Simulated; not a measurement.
# BaIr2In9 at 2 levels of theory: results, times and hardware

The system is a crystal of composition BaIr2In9. A relaxation of cell and atoms at the r²SCAN level (12 atoms, 4×4×8 k mesh) took 33 s, on 4 threads of an AMD EPYC 9R45 (Zen 5). Every run below took under five minutes.

Starting cell: 12 atoms, space group P6/mmm, edges of 8.855, 8.855 and 4.270 Å, angles of 90°, 90° and 120°, 24.16 Å³ per atom. Relaxations of cell and atoms, computed with an electronic-structure code. Settings: no spin polarisation.
- PBE (plane waves to 420 eV with PAW; 3×3×4 mesh): 1.8 min on 1 thread of an Arm Neoverse V2; relaxed volume 25.64 Å³/atom, no gap
- r²SCAN (plane waves to 500 eV with PAW (an earlier set); 4×4×8 mesh): 33 s on 4 threads of an AMD EPYC 9R45 (Zen 5); relaxed volume 24.86 Å³/atom, no gap

No cost ratio is given, since the runs differ in hardware and settings.

The r²SCAN run was launched with `dft run input.yaml --threads 4 --pin off --max-ram 10240MiB --backend cpu --events-out ev --progress --plain --runs-dir out`.

Times are wall-clock times, each measured once on a host shared with other jobs, which makes it rough. The program was a development build of December 2026, and later builds may differ in speed. The results hold for the settings shown, and need not be converged.
